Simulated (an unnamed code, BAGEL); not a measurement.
# How long does CCSD(T) take for SiH2O2Cl?

SiH2O2Cl (SMILES O[Si-](O)Cl) has 6 atoms, and is taken here with a charge of −1 and with spin multiplicity 1. A run at the CCSD(T)/def2-SVPD level (113 basis functions) needed 9.3 s in the unnamed code, on 2 threads of an Arm Neoverse V1. Every run below took under ten seconds.

Neighbour distances: Si–Cl 2.37 Å, Si–O 1.73 to 1.75 Å, O–H 0.96 Å. Single points, run with the unnamed code. Hardware for each run: 2 threads of an Arm Neoverse V1.
- MP2 (def2-TZVPPD, 213 functions; 12 frozen orbitals): 4.8 s; energy −900.37723 hartree, correlation energy −0.80908 hartree
- CCSD(T) (def2-SVPD, 113 functions; 12 frozen orbitals): 9.3 s; energy −899.83688 hartree, correlation energy −0.70064 hartree

No cost ratio is given, since the runs differ in settings.

Another geometry was used too. Neighbour distances: Si–Cl 2.08 Å, Si–O 1.63 Å, O–H 0.96 Å. Single points, computed with BAGEL 1.2.2. Settings: def2-SVPD (113 functions); density fitting with qzvpp-jkfit. Hardware for each run: 1 thread of an Arm Neoverse V2.
- HF: 2.0 s; energy −899.09052 hartree, HOMO–LUMO gap 7.25 eV
- PBE0: 8.7 s; energy −900.71223 hartree, HOMO–LUMO gap 3.64 eV

No cost ratio is given, because of a very short run. The highest filled level lies above zero in at least one run, where the extra charge is then held only by the finite basis.

The CCSD(T)/def2-SVPD run was launched with `dft run input.yaml --threads 2 --pin off --max-ram 4350MiB --events-out events.jsonl --progress --plain --runs-dir runs`.

Times are wall-clock times, each measured once on a host shared with other jobs, which makes it rough. The unnamed code was a development build of December 2026, and later builds may differ in speed. Unless noted, its times include a search for a lower state from other starts. Results belong to these settings; their convergence is not shown here.
